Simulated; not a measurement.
# What PBE and r²SCAN cost for AgGaS2

The system is a crystal of composition AgGaS2. A run at the r²SCAN level (8 atoms, 6×6×6 k mesh) took 69 s, on 2 threads of an Arm Neoverse V1. Every run below took under five minutes.

Cell: 8 atoms, space group I-42d, edges of 5.756, 5.756 and 6.600 Å, angles of 115.8°, 115.8° and 90°, 21.52 Å³ per atom. Single points with forces, stress and bands on a path, computed with an electronic-structure code. Settings: a 6×6×6 k mesh; no spin polarisation. Hardware for each run: 2 threads of an Arm Neoverse V1.
- PBE (plane waves to 420 eV with PAW): 31 s; gap 1.09 eV, pressure 2.0 GPa, largest force 0.229 eV/Å
- r²SCAN (plane waves to 500 eV with PAW): 69 s; gap 1.57 eV, pressure 0.0 GPa, largest force 0.001 eV/Å

No ratio is drawn from the two times, since the runs differ in settings.

The r²SCAN run was launched with `dft run input.yaml --threads 2 --pin off --max-ram 3686MiB --backend cpu --events-out ev --progress --plain --runs-dir out`.

Each time is the wall time of a single run on a shared host, where other jobs can slow it. The times of the program are those of a development build of December 2026. Gaps are read on the k mesh, which can miss the band edges. Results belong to these settings; their convergence is not shown here.
